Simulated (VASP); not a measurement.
What PBEsol and HSE06 cost for WMoS4

The system is an interface cell of composition WMoS4. A run at the HSE06 level (6 atoms, 6×6×1 k mesh) finished in 56 min in VASP, with 1 MPI rank on an AMD EPYC (Zen 5).

Cell: 6 atoms, edges of 3.171, 3.171 and 24.460 Å, angles of 90°, 90° and 120°. Single points with forces and stress, run with VASP 6.6.1. Settings: no spin polarisation.

Method        Basis                         k mesh   Gap (eV)  Largest force (eV/Å)  Wall time  Hardware                                               Notes
PBEsol        PAW (Mo_sv, S, W_sv), 400 eV  12×12×1  1.18      0.155                 5.7 min    1 MPI rank, Intel Xeon Platinum 8259CL (Cascade Lake)  also fields on a grid
r²SCAN+rVV10  PAW (Mo_sv, S, W_sv), 440 eV  12×12×1  1.26      0.032                 12 min     1 MPI rank, AMD EPYC 7R13 (Zen 3)
HSE06         PAW (Mo_sv, S, W_sv), 400 eV  6×6×1    1.66      0.431                 56 min     1 MPI rank, AMD EPYC (Zen 5)

No ratio to PBEsol is drawn for r²SCAN+rVV10 or HSE06, since the runs differ in hardware and settings. The times of r²SCAN+rVV10 and HSE06 include a first step with PBE, which took 2.3 min and 55 s.

Each step of the HSE06 run was launched with:
    mpirun -np 1 vasp_std > vasp.out

Times are wall-clock times, each measured once on a host shared with other jobs, which makes it rough. Gaps lie between the cell's highest filled and lowest empty level on the k mesh. Results belong to these settings; their convergence is not shown here.
